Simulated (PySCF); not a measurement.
Timings for C3H10ClPSi: BLYP, LC-ωPBE and more

C3H10ClPSi (SMILES CC[SiH](P)CCl) has 16 atoms, and is taken here as neutral and with spin multiplicity 1. An NMR calculation at the LC-ωPBE/pcSseg-1 level (173 basis functions) took 41 s in PySCF, on 1 thread of an Arm Neoverse N1.

Neighbour distances include: Si–P 2.25 Å, C–Cl 1.78 Å, Si–C 1.91 to 1.92 Å, C–C 1.53 Å. NMR calculations, run with PySCF 2.14.0 (with in-house routines). Settings: density fitting. Each run used 1 thread of an Arm Neoverse N1.

Method   Basis                     Mean C shielding (ppm)  Mean H shielding (ppm)  HOMO–LUMO gap (eV)  Wall time  Notes
BLYP     pcSseg-0 (86 functions)   169.3                   31.57                   5.88                15 s       continuum solvent, cyclohexane; also field gradients
LC-ωPBE  pcSseg-1 (173 functions)  177.4                   29.94                   12.69               41 s       continuum solvent, water
PBE0     MINI (52 functions)       209.1                   29.68                   8.30                11 s       continuum solvent, benzene

No ratio to BLYP/pcSseg-0 is drawn for LC-ωPBE/pcSseg-1 or PBE0/MINI, since the runs differ in settings.

Each time is the wall time of a single run on a shared host, where other jobs can slow it. The results hold for the settings shown, and need not be converged.
